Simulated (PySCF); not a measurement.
# C5H4ClF2N: results and run times by method

C5H4ClF2N (SMILES FC(F)c1cc(Cl)c[nH]1) has 13 atoms, and is taken here as neutral and with spin multiplicity 1. An NMR calculation at the ωB97X/pcSseg-1 level (180 basis functions) took 37 s in PySCF, on 1 thread of an Arm Neoverse N1.

Neighbour distances include: C–Cl 1.71 Å, C–F 1.36 Å, C–N 1.36 to 1.37 Å, C–C 1.37 to 1.49 Å. NMR calculation, computed with PySCF 2.14.0 (with in-house routines). Settings: pcSseg-1 (180 functions); density fitting; continuum solvent, methanol. ωB97X took 37 s on 1 thread of an Arm Neoverse N1. Result: mean C shielding 67.1 ppm, mean H shielding 24.22 ppm, HOMO–LUMO gap 11.21 eV.

The geometry is the same as above. Single point, computed with PySCF 2.14.0 (with in-house routines). Settings: def2-SVP (150 functions); density fitting; continuum solvent, methanol. revPBE took 12 s on 1 thread of an Arm Neoverse N1. Result: energy −906.87917 hartree, HOMO–LUMO gap 4.83 eV, dipole 1.79 D.

Each time is the wall time of a single run on a host shared with other jobs, which makes it rough. Results belong to these settings; their convergence is not shown here.
